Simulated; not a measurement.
# How long does CCSD(T) take for C3H9SSb?

C3H9SSb (SMILES CC[CH2][SbH][SH]) has 14 atoms, and is taken here as neutral and with spin multiplicity 1. A run at the CCSD(T)/def2-SVP level (131 basis functions) took 42 s, on 2 threads of an Arm Neoverse V1. Every run below took under a minute.

Neighbour distances include: Sb–S 2.47 Å, C–Sb 2.19 Å, C–C 1.52 to 1.53 Å, Sb–H 1.72 Å. Single points, computed with an electronic-structure code. Settings: core potential. Hardware for each run: 2 threads of an Arm Neoverse V1.
- MP2 (def2-TZVPP, 311 functions; 12 frozen orbitals): 15 s; energy −756.77115 hartree, correlation energy −1.06690 hartree
- CCSD(T) (def2-SVP, 131 functions; 12 frozen orbitals): 42 s; energy −756.21157 hartree, correlation energy −0.78567 hartree

No ratio is drawn from the two times, since the runs differ in settings.

Another geometry was used too. Neighbour distances include: Sb–S 2.43 Å, C–Sb 2.18 Å, C–C 1.52 Å, Sb–H 1.71 Å. Single point, run with an electronic-structure code. Settings: def2-SVP (131 functions); no search from other starts; core potential. r²SCAN-D4 took 3.3 s on 2 threads of an Arm Neoverse V1. Result: energy −757.96472 hartree.

The CCSD(T)/def2-SVP run was launched with `dft run input.yaml --threads 2 --pin off --max-ram 4350MiB --events-out events.jsonl --progress --plain --runs-dir runs`.

Times are wall-clock times, each measured once on a shared host, where other jobs can slow it. The program was a development build of December 2026, and later builds may differ in speed. Unless noted, its times include a search for a lower state from other starts. The results hold for the settings shown, and need not be converged.
